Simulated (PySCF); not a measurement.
# C6H8B2: results and run times by method

C6H8B2 (SMILES BC1=CBC=CC=C1) has 16 atoms, and is taken here as neutral and with spin multiplicity 1. An NMR calculation at the PBE0/pcSseg-1 level (176 basis functions) took 39 s in PySCF, on 1 thread of an Arm Neoverse N1. Every run below took under a minute.

Neighbour distances: C–C 1.37 to 1.43 Å, B–C 1.52 to 1.56 Å, C–H 1.10 Å, B–H 1.21 Å. NMR calculations, computed with PySCF 2.14.0 (with in-house routines). Settings: pcSseg-1 (176 functions); density fitting. Each one ran with 1 thread of an Arm Neoverse N1.

| Method | Mean C shielding (ppm) | Mean H shielding (ppm) | HOMO–LUMO gap (eV) | Wall time | Notes |
| --- | --- | --- | --- | --- | --- |
| PBE0 | 20.9 | 23.10 | 4.51 | 39 s | continuum solvent, dichloromethane |
| ωB97X-D | 21.8 | 23.44 | 7.91 | 49 s |  |

No cost ratio is given, since the runs differ in settings.

Times are wall-clock times, each measured once on a host shared with other jobs, which makes it rough. Results belong to these settings; their convergence is not shown here.
